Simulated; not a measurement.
# MgSi11N15 at 4 levels of theory: results, times and hardware

The system is a supercell of composition MgSi11N15 with a charge of −1 per cell. A run at the HSE06 level (27 atoms, 1×1×1 shifted k mesh) took 8.9 s, on 8 threads of an Intel Xeon Platinum 8259CL (Cascade Lake), building on an earlier run.

Cell: 27 atoms, edges of 7.663, 7.663 and 5.852 Å, angles of 90°, 90° and 120°, 11.02 Å³ per atom. Single points with forces, run with an electronic-structure code. Settings: a 1×1×1 shifted k mesh; no spin polarisation. Each one ran with 8 threads of an Intel Xeon Platinum 8259CL (Cascade Lake).

| Method | Basis | Gap (eV) | Largest force (eV/Å) | Wall time | Notes |
| --- | --- | --- | --- | --- | --- |
| LDA | PAW (an earlier set), 420 eV | 2.65 | 0.262 | 1.4 s |  |
| PBE | PAW (an earlier set), 550 eV | 2.67 | 0.018 | 1.7 s |  |
| r²SCAN | PAW (an earlier set), 500 eV | 3.04 | 0.319 | 2.5 s |  |
| HSE06 | PAW (an earlier set), 420 eV | 3.98 | 0.352 | 8.9 s | started from an earlier run; also populations and analysis of states |

No ratio to PBE is drawn for r²SCAN or HSE06, since the runs differ in settings. The gap is 1.33 eV wider with HSE06 than with LDA.

The HSE06 run was launched with `dft run input.yaml --threads 8 --pin off --max-ram 18841MiB --backend cpu --events-out ev --progress --plain --runs-dir out`.

Times are wall-clock times, each measured once on a host shared with other jobs, which makes it rough. The times of the program are those of a development build of December 2026. Gaps lie between the cell's highest filled and lowest empty level on the k mesh. The 1×1×1 mesh is coarse, and a denser one would cost more. Results belong to these settings; their convergence is not shown here.
